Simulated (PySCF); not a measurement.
# What X3LYP and PBE0 cost for GeSi2AsNH10

GeSi2AsNH10 (SMILES [SiH3][N]([SiH3])[GeH2][AsH2]) has 15 atoms, and is taken here as neutral and with spin multiplicity 1. An NMR calculation at the PBE0/pcSseg-1 level (197 basis functions) needed 36 s in PySCF, on 1 thread of an Intel Xeon Platinum 8488C (Sapphire Rapids). Every run below took under a minute.

Neighbour distances include: Ge–As 2.38 Å, Ge–N 1.85 Å, Si–N 1.73 Å, As–H 1.50 Å. NMR calculations with field gradients, run with PySCF 2.14.0 (with in-house routines). Settings: pcSseg-1 (197 functions); density fitting. Each run used 1 thread of an Intel Xeon Platinum 8488C (Sapphire Rapids).

| Method | Mean H shielding (ppm) | HOMO–LUMO gap (eV) | Wall time | Notes |
| --- | --- | --- | --- | --- |
| PBE0 | 27.27 | 6.95 | 36 s |  |
| X3LYP | 27.45 | 6.71 | 51 s | also fields on a grid |

No ratio is drawn from the two times, since the runs differ in settings.

Times are wall-clock times, each measured once on a host shared with other jobs, which makes it rough. The results hold for the settings shown, and need not be converged.
